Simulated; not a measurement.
# Timings for C2H5ClSn: PBE, CCSD(T) and more

C2H5ClSn has 9 atoms, and is taken here as neutral and with spin multiplicity 1. A run at the CCSD(T)/def2-TZVPP level (224 basis functions) took 2.0 min, on 4 threads of an Arm Neoverse V1.

Neighbour distances include: Sn–C 2.55 Å, C–Cl 1.71 Å, C–C 1.35 Å, Sn–H 1.76 to 1.77 Å. Single points, run with an electronic-structure code. Settings: core potential. Hardware for each run: 4 threads of an Arm Neoverse V1.

| Method | Basis | Energy (hartree) | Correlation energy (hartree) | HOMO–LUMO gap (eV) | Dipole (D) | Wall time | Notes |
| --- | --- | --- | --- | --- | --- | --- | --- |
| PBE-D4 | def2-TZVPP (224 functions) | −753.41624 | – | 2.63 | 1.77 | 2.4 s | also forces |
| r²SCAN-D4 | def2-TZVPP (224 functions) | −753.70951 | – | 2.94 | 1.91 | 4.7 s | also forces |
| PBE0-D4 | def2-TZVPP (224 functions) | −753.46751 | – | 4.27 | – | 2.8 s |  |
| ωB97M-V | def2-TZVPP (224 functions) | −753.58664 | – | 8.09 | 2.04 | 11 s | also forces |
| ωB97X-V | def2-TZVPP (224 functions) | −753.59035 | – | 8.28 | – | 7.5 s |  |
| B2PLYP | def2-TZVPP (224 functions) | −753.29012 | – | – | – | 5.5 s | 11 frozen orbitals |
| MP2 | def2-QZVPP (416 functions) | −752.59916 | −1.11049 | – | – | 17 s | 11 frozen orbitals |
| CCSD(T) | def2-TZVPP (224 functions) | −752.39701 | −0.92618 | – | – | 2.0 min | 11 frozen orbitals |

With matching settings and hardware, r²SCAN-D4/def2-TZVPP took about 2.0 times as long as PBE-D4/def2-TZVPP, and ωB97M-V/def2-TZVPP about 4.7 times. No ratio to PBE-D4/def2-TZVPP is drawn for the other higher levels, since the runs differ in settings.

The CCSD(T)/def2-TZVPP run was launched with `dft run in.yaml --threads 4 --pin off --events-out ev --progress --plain --max-ram 10444MiB`.

Each time is the wall time of a single run on a host shared with other jobs, which makes it rough. The program was a development build of December 2026, and later builds may differ in speed. Unless noted, its times include a search for a lower state from other starts. The results hold for the settings shown, and need not be converged.
